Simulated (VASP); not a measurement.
# The cost of calculations on KAlGe

The system is a crystal of composition KAlGe. A run at the PBE0 level (6 atoms, 3×3×1 k mesh) needed 27 min in VASP, with 1 MPI rank on an Intel Xeon Platinum 8375C (Ice Lake).

Cell: 6 atoms, space group P4/nmm, edges of 4.620, 4.620 and 8.245 Å, angles of 90°, 29.33 Å³ per atom. Single point with forces, stress and fields on a grid, computed with VASP 6.6.1. Settings: plane waves to 410 eV with PAW (Al, Ge_d, K_sv); a 3×3×1 k mesh; no spin polarisation. PBE0 took 27 min with 1 MPI rank on an Intel Xeon Platinum 8375C (Ice Lake). Result: gap 0.80 eV, pressure −5.9 GPa, largest force 1.807 eV/Å.

The forces show that the atoms are well away from equilibrium. The time of PBE0 includes a first step with PBE, which took 13 s.

Another cell: 6 atoms, space group P4/nmm, edges of 4.468, 4.468 and 6.773 Å, angles of 90°, 22.53 Å³ per atom. Single point with forces and stress, computed with VASP 6.6.1. Settings: plane waves to 410 eV with PAW (Al, Ge_d, K_sv); a 2×2×2 k mesh; no spin polarisation. HSE06 took 9.7 min with 1 MPI rank on an AMD EPYC 7R13 (Zen 3). Result: no gap, pressure 11.1 GPa, largest force 4.214 eV/Å.

The forces show that the atoms are well away from equilibrium. The time of HSE06 includes a first step with PBE, which took 21 s. A busy host probably lengthened the run of HSE06.

Each step of the PBE0 run was launched with `mpirun -np 1 vasp_std > vasp.out`.

Each time is the wall time of a single run on a shared host, where other jobs can slow it. Gaps are read on the k mesh, which can miss the band edges. The 2×2×2 and 3×3×1 meshes are coarse, and a denser one would cost more. The results hold for the settings shown, and need not be converged.
